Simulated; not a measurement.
# C4H7BN2 at 2 levels of theory: results, times and hardware

C4H7BN2 (SMILES Bc1nc[nH]c1C) has 14 atoms, and is taken here as neutral and with spin multiplicity 1. A run at the r²SCAN-D4/def2-SVP level (133 basis functions) needed 1.9 s, on 2 threads of an Intel Xeon 6975P-C (Granite Rapids). Every run below took under ten seconds.

Neighbour distances include: C–N 1.29 to 1.38 Å, C–C 1.39 to 1.48 Å, B–C 1.52 Å, N–H 1.01 Å. Single points, run with an electronic-structure code. Hardware for each run: 2 threads of an Intel Xeon 6975P-C (Granite Rapids).

| Method | Basis | Energy (hartree) | HOMO–LUMO gap (eV) | Wall time | Notes |
| --- | --- | --- | --- | --- | --- |
| r²SCAN-D4 | def2-SVP (133 functions) | −290.59339 | 4.04 | 1.9 s | no search from other starts |
| HF | STO-3G (42 functions) | −285.53044 | – | 0.20 s |  |

No cost ratio is given, since the runs differ in settings.

The r²SCAN-D4/def2-SVP run was launched with `dft run input.yaml --threads 2 --pin off --max-ram 5220MiB --events-out events.jsonl --progress --plain --runs-dir runs`.

Times are wall-clock times, each measured once on a host shared with other jobs, which makes it rough. The times of the program are those of a development build of December 2026. Unless noted, its times include a search for a lower state from other starts. Results belong to these settings; their convergence is not shown here.
